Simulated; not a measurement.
# Timings for BSi3NH10: HF and r²SCAN

BSi3NH10 (SMILES B[SiH]([SiH3])[SiH2]N) has 15 atoms, and is taken here as neutral and with spin multiplicity 1. A run at the r²SCAN-D4/def2-SVP level (132 basis functions) took 4.8 s, on 2 threads of an Intel Xeon at 2.5 GHz (Skylake/Cascade Lake).

Neighbour distances include: Si–Si 2.33 Å, Si–N 1.73 Å, B–Si 1.94 Å, Si–H 1.46 to 1.49 Å. Single points, run with an electronic-structure code. Each run used 2 threads of an Intel Xeon at 2.5 GHz (Skylake/Cascade Lake).
- r²SCAN-D4 (def2-SVP, 132 functions; no search from other starts): 4.8 s; energy −953.59825 hartree, HOMO–LUMO gap 3.04 eV
- HF (STO-3G, 47 functions): 0.67 s; energy −940.75866 hartree

No cost ratio is given, since the runs differ in settings.

The r²SCAN-D4/def2-SVP run was launched with `dft run input.yaml --threads 2 --pin off --max-ram 5220MiB --events-out events.jsonl --progress --plain --runs-dir runs`.

Each time is the wall time of a single run on a host shared with other jobs, which makes it rough. The times of the program are those of a development build of December 2026. Unless noted, its times include a search for a lower state from other starts. The results hold for the settings shown, and need not be converged.
